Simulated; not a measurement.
# Timings for Si48C47Te: PBEsol and HSE06

The system is a supercell of composition Si48C47Te with a charge of +3 per cell. A run at the HSE06 level (96 atoms, 1×1×1 shifted k mesh) needed 33 s, on one NVIDIA GB200 GPU and 8 threads of an Arm Neoverse V2. Every run below took under a minute.

Cell: 96 atoms, edges of 9.234, 10.663 and 10.076 Å, angles of 90°, 10.33 Å³ per atom. Single point with forces, populations and analysis of states, computed with an electronic-structure code. Settings: plane waves to 420 eV with PAW; a 1×1×1 shifted k mesh; spin-polarised; symmetry off. HSE06 took 33 s on one NVIDIA GB200 GPU and 8 threads of an Arm Neoverse V2. Result: largest force 0.237 eV/Å.

At one k point in this cell, the results of HSE06 may be off.

Starting cell: 96 atoms, edges of 9.234, 10.663 and 10.076 Å, angles of 90°, 10.33 Å³ per atom. Its atoms' positions may differ from those above. Relaxation of the atoms, computed with an electronic-structure code. Further output: populations. Settings: plane waves to 420 eV with PAW; a 1×1×1 shifted k mesh; spin-polarised; symmetry off. PBEsol took 5.0 s on one NVIDIA GB200 GPU and 8 threads of an Arm Neoverse V2. Result: gap 0.04 eV, net moment 0.75 μB.

The HSE06 run was launched with `dft run in.yaml --threads 8 --pin off --max-ram 118750MiB --runs-dir r --events-out ev --progress --plain --backend cuda --devices 0, --max-vram 170GiB`.

Times are wall-clock times, each measured once on a host shared with other jobs, which makes it rough. Other jobs may have used the GPU too. The times of the program are those of a development build of December 2026. With spin, its times can include a search for a lower state. Gaps lie between the cell's highest filled and lowest empty level on the k mesh. The results hold for the settings shown, and need not be converged.
